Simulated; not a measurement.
# Mg3Al: results and run times by method

Mg3Al has 4 atoms, and is taken here with a charge of −1 and with spin multiplicity 1. A run at the PBE0-D4/def2-TZVPD level (148 basis functions) took 1.9 s, on 4 threads of an Arm Neoverse V1, building on an earlier run.

Neighbour distances: Mg–Al 2.78 Å, Mg–Mg 3.02 Å. Single points, run with an electronic-structure code. Settings: def2-TZVPD (148 functions); no search from other starts; started from an earlier run. Each run used 4 threads of an Arm Neoverse V1.

| Method | Energy (hartree) | HOMO–LUMO gap (eV) | Wall time |
| --- | --- | --- | --- |
| PBE-D4 | −842.19815 | 0.51 | 1.2 s |
| r²SCAN-D4 | −842.57584 | 0.62 | 3.3 s |
| PBE0-D4 | −842.26426 | 1.48 | 1.9 s |

No ratio to PBE-D4 is drawn for r²SCAN-D4 or PBE0-D4, because of a start from an earlier run. The highest filled level lies above zero in at least one run, where the extra charge is then held only by the finite basis.

The PBE0-D4 run was launched with `dft run in.yaml --threads 4 --pin off --events-out ev --progress --plain --max-ram 3916MiB`.

Times are wall-clock times, each measured once on a shared host, where other jobs can slow it. The program was a development build of December 2026, and later builds may differ in speed. The results hold for the settings shown, and need not be converged.
